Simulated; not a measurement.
# The cost of calculations on CH3AlN

CH3AlN has 6 atoms, and is taken here as neutral and with spin multiplicity 2. A run at the CCSD(T)/def2-TZVPP level (146 basis functions) took 57 s, on 2 threads of an Arm Neoverse V1. Every run below took under a minute.

Neighbour distances include: Al–N 1.86 Å, Al–C 2.37 Å, C–N 1.30 Å, Al–H 1.60 Å. Single points, computed with an electronic-structure code. Settings: def2-TZVPP (146 functions); unrestricted. Each one ran with 2 threads of an Arm Neoverse V1.

| Method | Energy (hartree) | Correlation energy (hartree) | Wall time | Notes |
| --- | --- | --- | --- | --- |
| PBE-D4 | −336.77606 | – | 3.6 s |  |
| r²SCAN-D4 | −336.94650 | – | 11 s |  |
| B3LYP-D4 | −337.05738 | – | 4.6 s |  |
| PBE0-D4 | −336.80014 | – | 4.9 s |  |
| ωB97M-V | −336.96715 | – | 15 s |  |
| CCSD(T) | −336.39369 | −0.46322 | 57 s | 7 frozen orbitals |

No ratio to PBE-D4 is drawn for the higher levels, because of different settings or searches for a lower state.

The CCSD(T) run was launched with `dft run in.yaml --threads 2 --pin off --events-out ev --progress --plain --max-ram 4352MiB`.

Times are wall-clock times, each measured once on a host shared with other jobs, which makes it rough. The times of the program are those of a development build of December 2026. Unless noted, its times include a search for a lower state from other starts. The results hold for the settings shown, and need not be converged.
